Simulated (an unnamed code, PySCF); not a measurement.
# What PBE and PBE0 cost for C3H12B2N2

C3H12B2N2 (SMILES [BH2-]1[NH2+][BH-](C2CC2)[NH2+]1) has 19 atoms, and is taken here as neutral and with spin multiplicity 1. An NMR calculation at the PBE0/pcSseg-1 level (179 basis functions) took 30 s in PySCF, on 1 thread of an Arm Neoverse V1.

Neighbour distances include: B–N 1.59 Å, C–C 1.49 to 1.51 Å, B–C 1.60 Å, N–H 1.01 Å. NMR calculations, computed with PySCF 2.14.0 (with in-house routines). Settings: density fitting. Hardware for each run: 1 thread of an Arm Neoverse V1.

| Method | Basis | Mean C shielding (ppm) | Mean H shielding (ppm) | HOMO–LUMO gap (eV) | Wall time | Notes |
| --- | --- | --- | --- | --- | --- | --- |
| OLYP | 6-31G* (122 functions) | 185.5 | 30.98 | 7.33 | 12 s | continuum solvent, chloroform; also field gradients |
| PBE | 6-31G* (122 functions) | 186.1 | 30.76 | 7.48 | 15 s | continuum solvent, dimethylsulfoxide |
| PBE0 | pcSseg-1 (179 functions) | 181.6 | 30.30 | 8.62 | 30 s | also field gradients |

No ratio to PBE/6-31G* is drawn for PBE0/pcSseg-1, since the runs differ in settings.

Another geometry was used too. Neighbour distances include: C–C 1.50 to 1.51 Å, B–N 1.58 to 1.59 Å, B–C 1.61 Å, N–H 1.01 Å. Single point, run with the unnamed code. Settings: def2-SVP (158 functions); no search from other starts. r²SCAN-D4 result: energy −280.43604 hartree.

The r²SCAN-D4/def2-SVP run was launched with `dft run input.yaml --threads 4 --pin off --max-ram 7830MiB --events-out events.jsonl --progress --plain --runs-dir runs`.

Times are wall-clock times, each measured once on a shared host, where other jobs can slow it. Results belong to these settings; their convergence is not shown here.
